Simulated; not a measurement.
CH6ClSi: results and run times by method

CH6ClSi has 9 atoms, and is taken here as neutral and with spin multiplicity 2. A run at the CCSD(T)/def2-TZVPP level (199 basis functions) finished in 2.7 min, on 4 threads of an Arm Neoverse N1. Every run below took under five minutes.

Neighbour distances: Si–Cl 2.05 Å, Si–H 1.49 Å, C–H 1.09 Å. No bond of normal length joins CH4 and SiH2Cl, which come within 3.26 Å. Single points, computed with an electronic-structure code. Settings: unrestricted. Hardware for each run: 4 threads of an Arm Neoverse N1.

Method     Basis                       Energy (hartree)  Correlation energy (hartree)  Wall time  Notes
BLYP-D4    def2-TZVPP (199 functions)  −791.41029        –                             3.1 s
PBE-D4     def2-TZVPP (199 functions)  −791.03492        –                             3.1 s
B97M-V     def2-TZVPP (199 functions)  −791.24342        –                             12 s
r²SCAN-D4  def2-TZVPP (199 functions)  −791.35395        –                             6.5 s
HF         STO-3G (29 functions)       −781.06841        –                             0.15 s
B3LYP-D4   def2-TZVPP (199 functions)  −791.49163        –                             4.2 s
PBE0-D4    def2-TZVPP (199 functions)  −791.11231        –                             4.3 s
ωB97M-V    def2-TZVPP (199 functions)  −791.34773        –                             13 s
PBE-QIDH   def2-TZVPP (199 functions)  −790.93418        –                             6.0 s      11 frozen orbitals
MP2        def2-QZVPP (377 functions)  −790.39743        −0.53377                      20 s       11 frozen orbitals
RPA@PBE    def2-TZVPP (199 functions)  −790.69885        −0.89806                      5.5 s      11 frozen orbitals
CCSD(T)    def2-TZVPP (199 functions)  −790.40675        −0.56728                      2.7 min    11 frozen orbitals

No ratio to PBE-D4/def2-TZVPP is drawn for the higher levels, because of different settings or searches for a lower state.

The CCSD(T)/def2-TZVPP run was launched with:
    dft run in.yaml --threads 4 --pin off --events-out ev --progress --plain --max-ram 9574MiB

Times are wall-clock times, each measured once on a host shared with other jobs, which makes it rough. The program was a development build of December 2026, and later builds may differ in speed. Unless noted, its times include a search for a lower state from other starts. The results hold for the settings shown, and need not be converged.
